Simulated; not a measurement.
Timings for PSe3: PBE, CCSD(T) and more

PSe3 has 4 atoms, and is taken here as neutral and with spin multiplicity 4, which need not be its ground state. A run at the CCSD(T)/def2-SVP level (114 basis functions) finished in 24 s, on 4 threads of an Intel Xeon 6975P-C (Granite Rapids), building on an earlier run. Every run below took under a minute.

Neighbour distances: P–Se 2.14 to 2.21 Å. Single points, computed with an electronic-structure code. Settings: unrestricted; no search from other starts; started from an earlier run. Hardware for each run: 4 threads of an Intel Xeon 6975P-C (Granite Rapids).

Method      Basis                      Energy (hartree)  Correlation energy (hartree)  Wall time  Notes
PBE-D4      def2-TZVP (181 functions)  −7544.81589       –                             1.9 s
revPBE-D4   def2-TZVP (181 functions)  −7545.39724       –                             1.9 s
r²SCAN-D4   def2-TZVP (181 functions)  −7545.97468       –                             4.5 s
HF          STO-3G (63 functions)      −7457.58747       –                             1.2 s
BHLYP-D4    def2-TZVP (181 functions)  −7545.98136       –                             13 s
PBE0-D4     def2-TZVP (181 functions)  −7545.04937       –                             7.5 s
r²SCANh-D4  def2-TZVP (181 functions)  −7545.95734       –                             11 s
PBE-QIDH    def2-TZVP (181 functions)  −7543.98316       –                             16 s       32 frozen orbitals
MP2         def2-TZVP (181 functions)  −7541.16535       −0.87564                      11 s       32 frozen orbitals
CCSD(T)     def2-SVP (114 functions)   −7540.06714       −0.79787                      24 s       32 frozen orbitals

No ratio to PBE-D4/def2-TZVP is drawn for the higher levels, because of different settings or a start from an earlier run.

The CCSD(T)/def2-SVP run was launched with:
    dft run in.yaml --threads 4 --pin off --events-out ev --progress --plain --max-ram 8704MiB

Each time is the wall time of a single run on a host shared with other jobs, which makes it rough. The program was a development build of December 2026, and later builds may differ in speed. The results hold for the settings shown, and need not be converged.
